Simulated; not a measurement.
B2F4 at 5 levels of theory: results, times and hardware

B2F4 has 6 atoms, and is taken here as neutral and with spin multiplicity 3, which need not be its ground state. A run at the CCSD(T)/def2-SVP level (84 basis functions) finished in 50 s, on 1 thread of an Arm Neoverse V1. Every run below took under a minute.

Neighbour distances: B–F 1.32 Å, B–B 1.72 Å. Single points, run with an electronic-structure code. Settings: def2-TZVP (186 functions); unrestricted; no search from other starts. Each one ran with 4 threads of an Arm Neoverse V1.

Method     Energy (hartree)  Wall time  Notes
PBE-D4     −448.83528        1.9 s      started from an earlier run
r²SCAN-D4  −449.08864        4.6 s      started from an earlier run
PBE0-D4    −448.82565        3.2 s

No ratio to PBE-D4 is drawn for r²SCAN-D4 or PBE0-D4, because of different settings or a start from an earlier run.

Another geometry was used too. Neighbour distances: B–F 1.32 Å, B–B 1.90 Å. Single points, computed with an electronic-structure code. Settings: unrestricted. Each run used 1 thread of an Arm Neoverse V1.

Method   Basis                       Energy (hartree)  Correlation energy (hartree)  Wall time  Notes
MP2      def2-TZVPP (186 functions)  −448.55254        −1.15066                      11 s       6 frozen orbitals
CCSD(T)  def2-SVP (84 functions)     −447.73979        −0.90625                      50 s       6 frozen orbitals

No ratio is drawn from the two times, since the runs differ in settings.

The CCSD(T)/def2-SVP run was launched with:
    dft run input.yaml --threads 1 --pin off --max-ram 2610MiB --events-out events.jsonl --progress --plain --runs-dir runs

Each time is the wall time of a single run on a shared host, where other jobs can slow it. The times of the program are those of a development build of December 2026. Unless noted, its times include a search for a lower state from other starts. The results hold for the settings shown, and need not be converged.
